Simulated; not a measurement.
# How long does r²SCAN take for MnH4?

The system is a crystal of composition MnH4. A run at the r²SCAN level (5 atoms, 12×12×6 k mesh) took 19 s, on 1 thread of an Intel Xeon Platinum 8488C (Sapphire Rapids).

Cell: 5 atoms, space group P4/mmm, edges of 2.641, 2.641 and 5.333 Å, angles of 90°, 7.44 Å³ per atom. Single points with forces, stress and populations, computed with an electronic-structure code. Settings: a 12×12×6 k mesh; spin-polarised. Each run used 1 thread of an Intel Xeon Platinum 8488C (Sapphire Rapids).
- PBE (plane waves to 420 eV with PAW; also bands on a path, DOS, Bader charges and fields on a grid): 54 s; no gap, pressure 0.0 GPa, largest force 0.000 eV/Å, net moment 1.80 μB
- r²SCAN (plane waves to 500 eV with PAW): 19 s; no gap, pressure 0.6 GPa, largest force 0.066 eV/Å, net moment 2.15 μB

No ratio is drawn from the two times, since the runs differ in settings.

The r²SCAN run was launched with `dft run input.yaml --threads 1 --pin off --max-ram 2560MiB --backend cpu --events-out ev --progress --plain --runs-dir out`.

Each time is the wall time of a single run on a shared host, where other jobs can slow it. The program was a development build of December 2026, and later builds may differ in speed. With spin, its times can include a search for a lower state. Some runs may not have reached the lowest state. The results hold for the settings shown, and need not be converged.
